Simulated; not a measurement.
# CaY15O23: results and run times by method

The system is a supercell of composition CaY15O23. A run at the HSE06 level (39 atoms, 1×1×1 shifted k mesh) needed 76 s, on 8 threads of an Intel Xeon Platinum 8581C (Emerald Rapids), building on an earlier run. Every run below took under five minutes.

Cell: 39 atoms, edges of 9.229 Å, angles of 109.5°, 15.52 Å³ per atom. Single points with forces, computed with an electronic-structure code. Settings: a 1×1×1 shifted k mesh; spin-polarised; total moment held. Each run used 8 threads of an Intel Xeon Platinum 8581C (Emerald Rapids).

| Method | Basis | Gap (eV) | Largest force (eV/Å) | Net moment (μB) | Wall time | Notes |
| --- | --- | --- | --- | --- | --- | --- |
| PBE | PAW (an earlier set), 550 eV | 1.23 | 0.015 | 1.00 | 7.7 s |  |
| r²SCAN | PAW (an earlier set), 500 eV | 1.54 | 0.060 | 1.00 | 16 s |  |
| HSE06 | PAW (an earlier set), 420 eV | 2.03 | 0.127 | 1.00 | 76 s | started from an earlier run; also populations, field gradients and analysis of states |

No ratio to PBE is drawn for r²SCAN or HSE06, since the runs differ in settings.

The HSE06 run was launched with `dft run input.yaml --threads 8 --pin off --max-ram 18841MiB --backend cpu --events-out ev --progress --plain --runs-dir out`.

Each time is the wall time of a single run on a shared host, where other jobs can slow it. The times of the program are those of a development build of December 2026. With spin, its times can include a search for a lower state. Gaps lie between the cell's highest filled and lowest empty level on the k mesh. The 1×1×1 mesh is coarse, and a denser one would cost more. Results belong to these settings; their convergence is not shown here.
